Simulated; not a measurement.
# ZnSiH3O2 at 2 levels of theory: results, times and hardware

ZnSiH3O2 has 7 atoms, and is taken here as neutral and with spin multiplicity 2. A run at the r²SCAN-D4/def2-SVP level (92 basis functions) needed 2.0 s, on 2 threads of an Intel Xeon 6975P-C (Granite Rapids).

Neighbour distances include: Zn–Si 2.82 Å, Zn–O 1.96 to 2.33 Å, Si–O 1.58 to 1.69 Å, Si–H 1.46 Å. Single points, computed with an electronic-structure code. Settings: unrestricted. Each run used 2 threads of an Intel Xeon 6975P-C (Granite Rapids).
- r²SCAN-D4 (def2-SVP, 92 functions; no search from other starts): 2.0 s; energy −2220.61905 hartree
- HF (STO-3G, 40 functions): 3.6 s; energy −2192.53792 hartree

No cost ratio is given, since the runs differ in settings. ⟨S²⟩ of the unrestricted determinant reaches 1.75, against 0.75 for a pure spin state.

The r²SCAN-D4/def2-SVP run was launched with `dft run input.yaml --threads 2 --pin off --max-ram 4350MiB --events-out events.jsonl --progress --plain --runs-dir runs`.

Times are wall-clock times, each measured once on a shared host, where other jobs can slow it. The program was a development build of December 2026, and later builds may differ in speed. Unless noted, its times include a search for a lower state from other starts. Results belong to these settings; their convergence is not shown here.
